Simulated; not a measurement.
# The cost of calculations on C4H4F3N3

C4H4F3N3 (SMILES Nc1cnn(C(F)(F)F)c1) has 14 atoms, and is taken here as neutral and with spin multiplicity 1. A run at the CCSD(T)/def2-SVP level (160 basis functions) needed 4.2 min, on 2 threads of an Intel Xeon at 2.5 GHz (Skylake/Cascade Lake). Every run below took under five minutes.

Neighbour distances include: C–F 1.33 to 1.34 Å, N–N 1.34 Å, C–N 1.32 to 1.42 Å, C–C 1.38 to 1.43 Å. Single points, run with an electronic-structure code. Each run used 2 threads of an Intel Xeon at 2.5 GHz (Skylake/Cascade Lake).

| Method | Basis | Energy (hartree) | Correlation energy (hartree) | Wall time | Notes |
| --- | --- | --- | --- | --- | --- |
| MP2 | def2-TZVPP (366 functions) | −617.66618 | −1.97952 | 61 s | 10 frozen orbitals |
| CCSD(T) | def2-SVP (160 functions) | −616.59884 | −1.64428 | 4.2 min | 10 frozen orbitals |

No cost ratio is given, since the runs differ in settings.

Another geometry was used too. Neighbour distances include: C–F 1.34 Å, N–N 1.34 Å, C–N 1.31 to 1.40 Å, C–C 1.37 to 1.42 Å. Single point, computed with an electronic-structure code. Settings: def2-SVP (160 functions); no search from other starts. r²SCAN-D4 took 7.2 s on 2 threads of an Intel Xeon at 2.5 GHz (Skylake/Cascade Lake). Result: energy −617.84017 hartree, HOMO–LUMO gap 4.31 eV.

The CCSD(T)/def2-SVP run was launched with `dft run input.yaml --threads 2 --pin off --max-ram 5220MiB --events-out events.jsonl --progress --plain --runs-dir runs`.

Times are wall-clock times, each measured once on a host shared with other jobs, which makes it rough. The program was a development build of December 2026, and later builds may differ in speed. Unless noted, its times include a search for a lower state from other starts. The results hold for the settings shown, and need not be converged.
